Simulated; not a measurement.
# The cost of calculations on C5H4Cl3F

C5H4Cl3F (SMILES FC1=C(C(Cl)(Cl)Cl)CC1) has 13 atoms, and is taken here as neutral and with spin multiplicity 1. A run at the CCSD(T)/def2-SVP level (158 basis functions) took 42 s, on 4 threads of an Arm Neoverse V2. Every run below took under a minute.

Neighbour distances: C–Cl 1.78 to 1.81 Å, C–F 1.32 Å, C–C 1.35 to 1.57 Å, C–H 1.10 Å. Single points, run with an electronic-structure code. Hardware for each run: 4 threads of an Arm Neoverse V2.
- MP2 (def2-TZVPP, 368 functions; 21 frozen orbitals): 11 s; energy −1671.29802 hartree, correlation energy −1.62857 hartree
- CCSD(T) (def2-SVP, 158 functions; 21 frozen orbitals): 42 s; energy −1670.22271 hartree, correlation energy −1.36712 hartree

No ratio is drawn from the two times, since the runs differ in settings.

Another geometry was used too. Neighbour distances: C–Cl 1.77 to 1.79 Å, C–F 1.33 Å, C–C 1.33 to 1.55 Å, C–H 1.09 Å. Single point, run with an electronic-structure code. Settings: def2-SVP (158 functions); no search from other starts. r²SCAN-D4 took 2.3 s on 4 threads of an Arm Neoverse V2. Result: energy −1672.42264 hartree.

The CCSD(T)/def2-SVP run was launched with `dft run input.yaml --threads 4 --pin off --max-ram 7830MiB --events-out events.jsonl --progress --plain --runs-dir runs`.

Each time is the wall time of a single run on a shared host, where other jobs can slow it. The program was a development build of December 2026, and later builds may differ in speed. Unless noted, its times include a search for a lower state from other starts. The results hold for the settings shown, and need not be converged.
